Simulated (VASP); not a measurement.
# What LDA and r²SCAN cost for K3Cd

The system is a crystal of composition K3Cd. A run at the r²SCAN level (4 atoms, 4×4×4 k mesh) took 4.9 min in VASP, with 1 MPI rank on an AMD EPYC (Zen 4).

Starting cell: 4 atoms, space group Fm-3m, edges of 6.520 Å, angles of 60°, 49.00 Å³ per atom. Relaxations of cell and atoms, run with VASP 6.6.1. Settings: plane waves to 500 eV with PAW (Cd, K_sv); no spin polarisation.

| Method | k mesh | Relaxed volume (Å³/atom) | Gap (eV) | Wall time | Hardware |
| --- | --- | --- | --- | --- | --- |
| LDA | 8×8×8 | 42.60 | none | 4.2 min | 1 MPI rank, Intel Xeon |
| PBEsol | 6×6×6 | 47.96 | none | 2.4 min | 1 MPI rank, AMD EPYC (Zen 5) |

No ratio is drawn from the two times, since the runs differ in hardware and settings.

Another cell: 4 atoms, space group Fm-3m, edges of 6.541 Å, angles of 60°, 49.48 Å³ per atom. Single point, run with VASP 6.6.1. Settings: plane waves to 550 eV with PAW (Cd, K_sv); a 4×4×4 k mesh; no spin polarisation. r²SCAN took 4.9 min with 1 MPI rank on an AMD EPYC (Zen 4). Result: no gap, pressure 0.0 GPa.

The time of r²SCAN includes a first step with PBE, which took 55 s.

Each step of the r²SCAN run was launched with `mpirun -np 1 vasp_std > vasp.out`.

Each time is the wall time of a single run on a host shared with other jobs, which makes it rough. Results belong to these settings; their convergence is not shown here.
